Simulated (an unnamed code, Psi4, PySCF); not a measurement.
# Timings for WO2F2: PBE, CCSD(T) and more

WO2F2 (SMILES [O]=[W](=[O])([F])[F]) has 5 atoms, and is taken here as neutral and with spin multiplicity 1. A run at the CCSD(T)/def2-TZVPP level (180 basis functions) finished in 31 s in the unnamed code, on 4 threads of an Arm Neoverse V1.

Neighbour distances: W–F 1.85 Å, W–O 1.69 Å. Single points, computed with the unnamed code. Settings: core potential. Hardware for each run: 4 threads of an Arm Neoverse V1.

| Method | Basis | Energy (hartree) | Correlation energy (hartree) | HOMO–LUMO gap (eV) | Dipole (D) | Wall time | Notes |
| --- | --- | --- | --- | --- | --- | --- | --- |
| BLYP-D4 | def2-TZVPP (180 functions) | −417.61975 | – | 4.76 | – | 1.4 s |  |
| revPBE-D4 | def2-TZVPP (180 functions) | −417.60978 | – | 4.83 | – | 1.5 s |  |
| B97M-V | def2-TZVPP (180 functions) | −417.51010 | – | 5.35 | – | 5.5 s |  |
| r²SCAN-D4 | def2-TZVPP (180 functions) | −417.52479 | – | 5.26 | 1.72 | 3.5 s | also forces |
| HSE06-D4 | def2-TZVPP (180 functions) | −417.24664 | – | 6.44 | – | 1.8 s |  |
| PBE0-D4 | def2-TZVPP (180 functions) | −417.26118 | – | 7.23 | – | 1.7 s |  |
| ωB97X-V | def2-TZVPP (180 functions) | −417.45790 | – | 11.91 | – | 5.5 s |  |
| B2PLYP | def2-TZVPP (180 functions) | −417.32422 | – | – | – | 3.8 s | 4 frozen orbitals |
| MP2 | def2-QZVPP (309 functions) | −416.97994 | −1.63289 | – | – | 7.5 s | 4 frozen orbitals |
| RPA@PBE | def2-TZVPP (180 functions) | −417.32584 | −2.09349 | – | – | 4.6 s | 4 frozen orbitals |
| CCSD(T) | def2-TZVPP (180 functions) | −416.81709 | −1.48718 | – | – | 31 s | 4 frozen orbitals |

On like hardware and at like settings, B2PLYP/def2-TZVPP took about 2.7 times as long as BLYP-D4/def2-TZVPP, RPA@PBE/def2-TZVPP about 3.3 times and CCSD(T)/def2-TZVPP about 22 times. No ratio to BLYP-D4/def2-TZVPP is drawn for r²SCAN-D4/def2-TZVPP or MP2/def2-QZVPP, since the runs differ in settings.

Another geometry was used too. Neighbour distances: W–F 1.86 Å, W–O 1.70 Å. Single points with forces, computed with PySCF 2.14.0. Settings: W def2-SVP with ECP60, O def2-SVP, F def2-SVP (88 functions); density fitting; started from an earlier run. Hardware for each run: 2 threads of an Arm Neoverse V2.

| Method | Energy (hartree) | HOMO–LUMO gap (eV) | Dipole (D) |
| --- | --- | --- | --- |
| BLYP | −417.15359 | 4.67 | 1.70 |
| M06-L | −417.16793 | 5.13 | 1.74 |
| HF | −414.83686 | 14.64 | 2.14 |
| TPSSh | −417.15020 | 5.80 | 1.77 |

No ratio to BLYP is drawn for M06-L or TPSSh, because of a start from an earlier run.

Neighbour distances: W–F 1.85 Å, W–O 1.69 Å. Single points, computed with Psi4 1.11. Settings: density fitting; core potential. Each one ran with 2 threads of an Intel Xeon Platinum 8375C (Ice Lake).

| Method | Basis | Energy (hartree) | Correlation energy (hartree) | HOMO–LUMO gap (eV) | Dipole (D) | Notes |
| --- | --- | --- | --- | --- | --- | --- |
| PBE-D4 | def2-TZVPP (180 functions) | −417.35291 | – | 4.80 | 1.66 |  |
| r²SCAN-D4 | def2-TZVPP (180 functions) | −417.52497 | – | 5.26 | 1.72 |  |
| ωB97M-V | def2-TZVPP (180 functions) | −417.43880 | – | 11.81 | 1.79 |  |
| MP2 | def2-QZVPP (309 functions) | −416.97904 | −1.63194 | – | – | 4 frozen orbitals; density fitting for correlation |
| CCSD(T) | def2-TZVPP (180 functions) | −416.81771 | −1.48774 | – | – | 4 frozen orbitals; density fitting for correlation |

No ratio to PBE-D4/def2-TZVPP is drawn for the higher levels, since the runs differ in settings.

The CCSD(T)/def2-TZVPP (unnamed code) run was launched with `dft run in.yaml --threads 4 --pin off --events-out ev --progress --plain --max-ram 10444MiB`.

Times are wall-clock times, each measured once on a host shared with other jobs, which makes it rough. The times of the unnamed code are those of a development build of December 2026. Unless noted, its times include a search for a lower state from other starts. The results hold for the settings shown, and need not be converged.
